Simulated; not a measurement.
# C4H8F2O at 2 levels of theory: results, times and hardware

C4H8F2O (SMILES CC(CO)C(F)F) has 15 atoms, and is taken here as neutral and with spin multiplicity 1. A run at the r²SCAN-D4/def2-SVP level (138 basis functions) needed 1.2 s, on 4 threads of an Intel Xeon Platinum 8375C (Ice Lake). Every run below took under ten seconds.

Neighbour distances include: C–F 1.35 to 1.36 Å, C–O 1.41 Å, C–C 1.53 to 1.54 Å, O–H 0.96 Å. Single points, computed with an electronic-structure code. Each run used 4 threads of an Intel Xeon Platinum 8375C (Ice Lake).
- r²SCAN-D4 (def2-SVP, 138 functions; no search from other starts): 1.2 s; energy −431.60380 hartree
- HF (STO-3G, 43 functions): 0.24 s; energy −424.19730 hartree

No cost ratio is given, since the runs differ in settings.

The r²SCAN-D4/def2-SVP run was launched with `dft run input.yaml --threads 4 --pin off --max-ram 7830MiB --events-out events.jsonl --progress --plain --runs-dir runs`.

Each time is the wall time of a single run on a host shared with other jobs, which makes it rough. The times of the program are those of a development build of December 2026. Unless noted, its times include a search for a lower state from other starts. The results hold for the settings shown, and need not be converged.
